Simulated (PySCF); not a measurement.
# What WP04 and PBE0 cost for C5H7FO

C5H7FO (SMILES C=CC1COC1F) has 14 atoms, and is taken here as neutral and with spin multiplicity 1. An NMR calculation at the PBE0/pcSseg-1 level (154 basis functions) took 42 s in PySCF, on 1 thread of an Intel Xeon at 2.5 GHz. Every run below took under a minute.

Neighbour distances: C–F 1.37 Å, C–O 1.39 to 1.44 Å, C–C 1.32 to 1.54 Å, C–H 1.08 to 1.10 Å. NMR calculations, computed with PySCF 2.14.0 (with in-house routines). Settings: density fitting.
- PBE0 (pcSseg-1, 154 functions; continuum solvent, chloroform): 42 s on 1 thread of an Intel Xeon at 2.5 GHz; mean C shielding 83.8 ppm, mean H shielding 26.34 ppm, HOMO–LUMO gap 7.74 eV
- WP04 (def2-SVP, 133 functions; also field gradients): 20 s on 1 thread of an Intel Xeon Platinum 8259CL (Cascade Lake); mean C shielding 91.9 ppm, mean H shielding 27.28 ppm, HOMO–LUMO gap 6.74 eV

No cost ratio is given, since the runs differ in hardware and settings.

Times are wall-clock times, each measured once on a shared host, where other jobs can slow it. Results belong to these settings; their convergence is not shown here.
